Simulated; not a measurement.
# The cost of calculations on C16H48Si7

C16H48Si7 (SMILES C[Si](C)(C)[Si](C)(C)[Si](C)(C)[Si](C)(C)[Si](C)(C)[Si](C)(C)[Si](C)(C)C) has 71 atoms, and is taken here as neutral and with spin multiplicity 3, which need not be its ground state. A run at the PBE0-D4/def2-SVP level (590 basis functions) needed 23 s, on one NVIDIA H100 GPU and 2 threads of an AMD EPYC 7R13 (Zen 3). Every run below took under a minute.

Neighbour distances: Si–Si 2.36 to 2.37 Å, Si–C 1.90 to 1.91 Å, C–H 1.11 Å. Single points, computed with an electronic-structure code. Settings: def2-SVP (590 functions); unrestricted; no search from other starts; density fitting. Each one ran with one NVIDIA H100 GPU and 2 threads of an AMD EPYC 7R13 (Zen 3).
- PBE-D4 (started from an earlier run): 19 s; energy −2662.10824 hartree
- PBE0-D4: 23 s; energy −2662.44836 hartree

No cost ratio is given, since the runs differ in settings.

The PBE0-D4 run was launched with `dft run in.yaml --threads 2 --pin off --events-out ev --progress --plain --max-ram 32768MiB --backend cuda --devices 0, --max-vram 18GiB`.

Times are wall-clock times, each measured once on a host shared with other jobs, which makes it rough. Other jobs may have used the GPU too. The times of the program are those of a development build of December 2026. Results belong to these settings; their convergence is not shown here.
